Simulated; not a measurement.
# The cost of calculations on La36O54Cl

The system is a supercell of composition La36O54Cl with a charge of +1 per cell. A run at the r²SCAN level (91 atoms, 1×1×1 k mesh) needed 42 s, on 8 threads of an Intel Xeon Platinum 8488C (Sapphire Rapids).

Cell: 91 atoms, edges of 11.822, 11.822 and 12.376 Å, angles of 90°, 90° and 120°, 16.46 Å³ per atom. Single points with forces, computed with an electronic-structure code. Settings: a 1×1×1 k mesh; no spin polarisation.
- PBE (plane waves to 420 eV with PAW (an earlier set); started from an earlier run): 6.8 s on one NVIDIA H100 GPU and 4 threads of an AMD EPYC 7R13 (Zen 3); no gap, largest force 0.011 eV/Å
- r²SCAN (plane waves to 500 eV with PAW (an earlier set)): 42 s on 8 threads of an Intel Xeon Platinum 8488C (Sapphire Rapids); no gap, largest force 0.044 eV/Å
- r²SCAN (plane waves to 500 eV with PAW (an earlier set)): 16 s on one NVIDIA H100 GPU and 4 threads of an AMD EPYC 7R13 (Zen 3); no gap, largest force 0.044 eV/Å

No ratio to PBE is drawn for r²SCAN (CPU) or r²SCAN (GPU), since the runs differ in hardware or settings.

The r²SCAN (CPU) run was launched with `dft run input.yaml --threads 8 --pin off --max-ram 19783MiB --backend cpu --events-out ev --progress --plain --runs-dir out`.

Each time is the wall time of a single run on a host shared with other jobs, which makes it rough. Other jobs may have used the GPU too. The times of the program are those of a development build of December 2026. The 1×1×1 mesh is coarse, and a denser one would cost more. Results belong to these settings; their convergence is not shown here.
